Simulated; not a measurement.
# The cost of calculations on Pb2H6O5

Pb2H6O5 has 13 atoms, and is taken here as neutral and with spin multiplicity 1. A run at the CCSD(T)/def2-SVP level (152 basis functions) needed 1.7 min, on 4 threads of an Arm Neoverse V2, building on an earlier run. Every run below took under five minutes.

Neighbour distances: Pb–Pb 3.37 Å, Pb–O 2.24 to 2.62 Å, O–H 0.97 to 0.99 Å. No bond of normal length joins Pb2H4O4 and H2O, which come within 1.86 Å. Single points, run with an electronic-structure code. Settings: no search from other starts; core potential. Hardware for each run: 4 threads of an Arm Neoverse V2.

| Method | Basis | Energy (hartree) | Correlation energy (hartree) | HOMO–LUMO gap (eV) | Wall time | Notes |
| --- | --- | --- | --- | --- | --- | --- |
| BLYP-D4 | def2-TZVP (291 functions) | −765.74864 | – | 3.96 | 4.8 s | started from an earlier run |
| PBE-D4 | def2-TZVP (291 functions) | −765.50788 | – | 4.03 | 4.5 s | started from an earlier run |
| r²SCAN-D4 | def2-TZVP (291 functions) | −765.82790 | – | 4.57 | 9.0 s | started from an earlier run |
| B3LYP-D4 | def2-TZVP (291 functions) | −765.97870 | – | 5.49 | 9.0 s | started from an earlier run |
| r²SCAN0-D4 | def2-TZVP (291 functions) | −765.63171 | – | 6.34 | 13 s | started from an earlier run |
| ωB97X-V | def2-TZVP (291 functions) | −765.62323 | – | 9.86 | 19 s | started from an earlier run |
| PBE0-DH | def2-SVP (152 functions) | −764.60724 | – | – | 14 s | 13 frozen orbitals; also forces |
| MP2 | def2-TZVP (291 functions) | −763.82601 | −2.07431 | – | 12 s | 13 frozen orbitals; started from an earlier run |
| RPA@PBE | def2-TZVP (291 functions) | −764.53232 | −2.90729 | – | 18 s | 13 frozen orbitals; started from an earlier run |
| CCSD(T) | def2-SVP (152 functions) | −762.52593 | −1.25493 | – | 1.7 min | 13 frozen orbitals; started from an earlier run |

No ratio to PBE-D4/def2-TZVP is drawn for the higher levels, because of different settings or a start from an earlier run.

The CCSD(T)/def2-SVP run was launched with `dft run in.yaml --threads 4 --pin off --events-out ev --progress --plain --max-ram 8704MiB`.

Times are wall-clock times, each measured once on a host shared with other jobs, which makes it rough. The times of the program are those of a development build of December 2026. The results hold for the settings shown, and need not be converged.
